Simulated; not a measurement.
# How long does ωB97X-V take for MgBSiH4?

MgBSiH4 has 7 atoms, and is taken here as neutral and with spin multiplicity 2. A geometry optimisation at the ωB97X-V/def2-SVP level (70 basis functions) finished in 1.9 min, on 1 thread of an AMD EPYC 7R43 (Zen 3).

Neighbour distances at the start include: Mg–Si 3.14 Å, B–Si 1.89 Å, Mg–B 2.38 Å, Si–H 1.51 Å. Geometry optimisations, computed with an electronic-structure code. Settings: def2-SVP (70 functions); unrestricted. Each one ran with 1 thread of an AMD EPYC 7R43 (Zen 3).
- PBE-D4: 15 s; energy −516.26610 hartree, dipole 1.88 D
- ωB97X-V: 1.9 min; energy −516.48523 hartree, dipole 1.77 D

No cost ratio is given, because of possibly different numbers of steps.

The ωB97X-V run was launched with `dft run input.yaml --threads 1 --pin off --max-ram 2560MiB --backend cpu --events-out ev --progress --plain --runs-dir out`.

Each time is the wall time of a single run on a host shared with other jobs, which makes it rough. The program was a development build of December 2026, and later builds may differ in speed. Unless noted, its times include a search for a lower state from other starts. The results hold for the settings shown, and need not be converged.
